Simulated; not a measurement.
How long does CCSD(T) take for C3H10MoN2O2?

C3H10MoN2O2 (SMILES C[N]=[Mo](=[O])([OH])[N](C)C) has 18 atoms, and is taken here as neutral and with spin multiplicity 1. A run at the CCSD(T)/def2-TZVPP level (413 basis functions) needed 32 s, on one NVIDIA H100 GPU and 4 threads of an AMD EPYC 7R13 (Zen 3). Every run below took under a minute.

Neighbour distances include: Mo–O 1.69 to 1.91 Å, Mo–N 1.73 to 1.93 Å, C–N 1.42 to 1.45 Å, O–H 0.96 Å. Single points, computed with an electronic-structure code. Settings: core potential. Each one ran with one NVIDIA H100 GPU and 4 threads of an AMD EPYC 7R13 (Zen 3).

Method     Basis                       Energy (hartree)  Correlation energy (hartree)  HOMO–LUMO gap (eV)  Dipole (D)  Wall time  Notes
BLYP-D4    def2-TZVPP (413 functions)  −448.70637        –                             3.62                –           3.5 s
revPBE-D4  def2-TZVPP (413 functions)  −448.79788        –                             3.63                –           3.6 s
B97M-V     def2-TZVPP (413 functions)  −448.73510        –                             4.06                –           4.9 s
r²SCAN-D4  def2-TZVPP (413 functions)  −448.63743        –                             3.94                2.18        5.5 s      also forces
HSE06-D4   def2-TZVPP (413 functions)  −448.32649        –                             4.88                –           3.2 s
LC-ωPBE    def2-TZVPP (413 functions)  −448.54239        –                             10.42               –           4.0 s
PBE0-D4    def2-TZVPP (413 functions)  −448.34697        –                             5.65                –           3.1 s
B2PLYP     def2-TZVPP (413 functions)  −448.42160        –                             –                   –           5.0 s      7 frozen orbitals
MP2        def2-QZVPP (780 functions)  −447.99767        −2.20842                      –                   –           7.5 s      7 frozen orbitals
RPA@PBE    def2-TZVPP (413 functions)  −448.71111        −3.06060                      –                   –           8.0 s      7 frozen orbitals
CCSD(T)    def2-TZVPP (413 functions)  −447.88817        −2.12204                      –                   –           32 s       7 frozen orbitals

No ratio to BLYP-D4/def2-TZVPP is drawn for the higher levels, because of different settings or a GPU on a shared host.

The CCSD(T)/def2-TZVPP run was launched with:
    dft run in.yaml --threads 4 --pin off --events-out ev --progress --plain --max-ram 66560MiB --backend cuda --devices 0, --max-vram 37GiB

Each time is the wall time of a single run on a host shared with other jobs, which makes it rough. Other jobs may have used the GPU too. The times of the program are those of a development build of December 2026. Unless noted, its times include a search for a lower state from other starts. Results belong to these settings; their convergence is not shown here.
